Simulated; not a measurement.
C2H2BO: results and run times by method

C2H2BO has 6 atoms, and is taken here as neutral and with spin multiplicity 2. A run at the CCSD(T)/def2-TZVPP level (152 basis functions) needed 32 s, on 2 threads of an AMD EPYC 9B45 (Zen 5). Every run below took under a minute.

Neighbour distances: C–O 1.33 Å, B–C 1.44 to 1.45 Å, O–H 0.96 Å, C–H 1.09 Å. Single points, run with an electronic-structure code. Settings: def2-TZVPP (152 functions); unrestricted. Each run used 2 threads of an AMD EPYC 9B45 (Zen 5).

Method     Energy (hartree)  Correlation energy (hartree)  Wall time  Notes
PBE-D4     −177.11453        –                             2.9 s
r²SCAN-D4  −177.22794        –                             4.6 s
B3LYP-D4   −177.34079        –                             2.2 s
PBE0-D4    −177.11420        –                             2.5 s
ωB97M-V    −177.26073        –                             8.5 s
CCSD(T)    −176.94829        −0.62834                      32 s       4 frozen orbitals

No ratio to PBE-D4 is drawn for the higher levels, because of different settings or searches for a lower state. ⟨S²⟩ of the unrestricted determinant reaches 1.51, against 0.75 for a pure spin state. The T1 diagnostic reaches 0.046, so coupled cluster is less dependable here than usual.

The CCSD(T) run was launched with:
    dft run in.yaml --threads 2 --pin off --events-out ev --progress --plain --max-ram 4352MiB

Each time is the wall time of a single run on a host shared with other jobs, which makes it rough. The times of the program are those of a development build of December 2026. Unless noted, its times include a search for a lower state from other starts. Results belong to these settings; their convergence is not shown here.
